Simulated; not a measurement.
ReOF4: results and run times by method

ReOF4 has 6 atoms, and is taken here with a charge of −1 and with spin multiplicity 1. A run at the CCSD(T)/def2-SVPD level (150 basis functions) needed 71 s, on 4 threads of an Arm Neoverse V2, building on an earlier run. Every run below took under five minutes.

Neighbour distances: Re–F 1.93 Å, Re–O 1.67 Å. Single points, run with an electronic-structure code. Settings: no search from other starts; core potential. Each run used 4 threads of an Arm Neoverse V2.

Method      Basis                        Energy (hartree)  Correlation energy (hartree)  HOMO–LUMO gap (eV)  Wall time  Notes
PBE-D4      def2-TZVPD (243 functions)   −552.99590        –                             1.31                2.6 s      started from an earlier run
revPBE-D4   def2-TZVPD (243 functions)   −553.31736        –                             1.32                2.5 s      started from an earlier run
r²SCAN-D4   def2-TZVPD (243 functions)   −553.23293        –                             1.72                6.0 s      started from an earlier run; also forces
B3LYP-D4    def2-TZVPD (243 functions)   −553.41527        –                             3.53                4.3 s      started from an earlier run
PBE0-D4     def2-TZVPD (243 functions)   −552.90455        –                             4.03                3.8 s      started from an earlier run
r²SCANh-D4  def2-TZVPD (243 functions)   −553.16974        –                             2.76                6.0 s      started from an earlier run
PBE-QIDH    def2-mTZVPP (156 functions)  −552.55540        –                             –                   4.6 s      5 frozen orbitals
MP2         def2-TZVPD (243 functions)   −552.27970        −1.71829                      –                   4.6 s      5 frozen orbitals; started from an earlier run
RPA@PBE     def2-TZVPD (243 functions)   −552.91239        −2.47652                      –                   9.0 s      5 frozen orbitals; started from an earlier run
CCSD(T)     def2-SVPD (150 functions)    −551.38081        −1.40689                      –                   71 s       5 frozen orbitals; started from an earlier run

No ratio to PBE-D4/def2-TZVPD is drawn for the higher levels, because of different settings or a start from an earlier run. The highest filled level lies above zero in at least one run, where the extra charge is then held only by the finite basis.

The CCSD(T)/def2-SVPD run was launched with:
    dft run in.yaml --threads 4 --pin off --events-out ev --progress --plain --max-ram 3916MiB

Each time is the wall time of a single run on a host shared with other jobs, which makes it rough. The times of the program are those of a development build of December 2026. Results belong to these settings; their convergence is not shown here.
